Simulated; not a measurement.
What r²SCAN and CCSD(T) cost for CH8BNSi3

CH8BNSi3 (SMILES B[Si]([SiH3])([SiH3])C#N) has 14 atoms, and is taken here as neutral and with spin multiplicity 1. A run at the CCSD(T)/def2-SVP level (136 basis functions) needed 12 s, on 2 threads of an Intel Xeon 6975P-C (Granite Rapids).

Neighbour distances include: Si–Si 2.36 Å, Si–C 1.86 Å, B–Si 1.99 Å, C–N 1.18 Å. Single points, run with an electronic-structure code. Hardware for each run: 2 threads of an Intel Xeon 6975P-C (Granite Rapids).

Method   Basis                       Energy (hartree)  Correlation energy (hartree)  Wall time  Notes
MP2      def2-TZVPP (331 functions)  −989.30425        −0.80812                      11 s       18 frozen orbitals
CCSD(T)  def2-SVP (136 functions)    −988.81644        −0.76350                      12 s       18 frozen orbitals

No ratio is drawn from the two times, since the runs differ in settings.

Another geometry was used too. Neighbour distances include: Si–Si 2.35 Å, Si–C 1.88 Å, B–Si 1.94 Å, C–N 1.15 Å. Single point, computed with an electronic-structure code. Settings: def2-SVP (136 functions); no search from other starts. r²SCAN-D4 took 1.8 s on 2 threads of an Intel Xeon 6975P-C (Granite Rapids). Result: energy −990.42018 hartree, HOMO–LUMO gap 3.98 eV.

The CCSD(T)/def2-SVP run was launched with:
    dft run input.yaml --threads 2 --pin off --max-ram 5220MiB --events-out events.jsonl --progress --plain --runs-dir runs

Times are wall-clock times, each measured once on a shared host, where other jobs can slow it. The program was a development build of December 2026, and later builds may differ in speed. Unless noted, its times include a search for a lower state from other starts. The results hold for the settings shown, and need not be converged.
